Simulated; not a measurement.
# C5H8OS2: results and run times by method

C5H8OS2 (SMILES CC1SCSC1C=O) has 16 atoms, and is taken here as neutral and with spin multiplicity 1. A run at the CCSD(T)/def2-SVP level (160 basis functions) took 42 s, on 4 threads of an Arm Neoverse V2. Every run below took under a minute.

Neighbour distances: C–S 1.82 to 1.85 Å, C–O 1.21 Å, C–C 1.52 to 1.54 Å, C–H 1.10 to 1.12 Å. Single points, computed with an electronic-structure code. Hardware for each run: 4 threads of an Arm Neoverse V2.

| Method | Basis | Energy (hartree) | Correlation energy (hartree) | Wall time | Notes |
| --- | --- | --- | --- | --- | --- |
| MP2 | def2-TZVPP (382 functions) | −1065.44528 | −1.41567 | 12 s | 16 frozen orbitals |
| CCSD(T) | def2-SVP (160 functions) | −1064.69045 | −1.24562 | 42 s | 16 frozen orbitals |

No cost ratio is given, since the runs differ in settings.

Another geometry was used too. Neighbour distances: C–S 1.80 to 1.84 Å, C–O 1.20 Å, C–C 1.51 to 1.52 Å, C–H 1.09 to 1.11 Å. Single point, computed with an electronic-structure code. Settings: def2-SVP (160 functions); no search from other starts. r²SCAN-D4 took 2.2 s on 4 threads of an Arm Neoverse V2. Result: energy −1066.28643 hartree.

The CCSD(T)/def2-SVP run was launched with `dft run input.yaml --threads 4 --pin off --max-ram 7830MiB --events-out events.jsonl --progress --plain --runs-dir runs`.

Times are wall-clock times, each measured once on a host shared with other jobs, which makes it rough. The program was a development build of December 2026, and later builds may differ in speed. Unless noted, its times include a search for a lower state from other starts. Results belong to these settings; their convergence is not shown here.
